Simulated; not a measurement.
# Timings for FeSi17N24: PBEsol and HSE06

The system is a supercell of composition FeSi17N24 with a charge of −2 per cell. A run at the HSE06 level (42 atoms, 1×1×1 shifted k mesh) finished in 81 s, on one NVIDIA H100 GPU and 2 threads of an AMD EPYC 7R13 (Zen 3). Every run below took under five minutes.

Cell: 42 atoms, edges of 7.625, 7.625 and 8.731 Å, angles of 90°, 90° and 120°, 10.47 Å³ per atom. Single point with forces, populations and analysis of states, run with an electronic-structure code. Settings: plane waves to 420 eV with PAW; a 1×1×1 shifted k mesh; no spin polarisation; symmetry off. HSE06 took 81 s on one NVIDIA H100 GPU and 2 threads of an AMD EPYC 7R13 (Zen 3). Result: gap 2.72 eV, largest force 1.123 eV/Å.

The forces show that the atoms are well away from equilibrium. A busy host probably lengthened the run of HSE06.

Starting cell: 42 atoms, edges of 7.625, 7.625 and 8.731 Å, angles of 90°, 90° and 120°, 10.47 Å³ per atom. Its atoms' positions may differ from those above. Relaxation of the atoms, computed with an electronic-structure code. Further output: populations. Settings: plane waves to 420 eV with PAW; a 1×1×1 shifted k mesh; spin-polarised; symmetry off. PBEsol took 33 s on one NVIDIA H100 GPU and 2 threads of an AMD EPYC 7R13 (Zen 3). Result: gap 0.28 eV, net moment 4.00 μB.

The HSE06 run was launched with `dft run in.yaml --threads 2 --pin off --max-ram 30400MiB --runs-dir r --events-out ev --progress --plain --backend cuda --devices 0, --max-vram 18GiB`.

Times are wall-clock times, each measured once on a shared host, where other jobs can slow it. Other jobs may have used the GPU too. The program was a development build of December 2026, and later builds may differ in speed. With spin, its times can include a search for a lower state. Gaps lie between the cell's highest filled and lowest empty level on the k mesh. The 1×1×1 mesh is coarse, and a denser one would cost more. The results hold for the settings shown, and need not be converged.
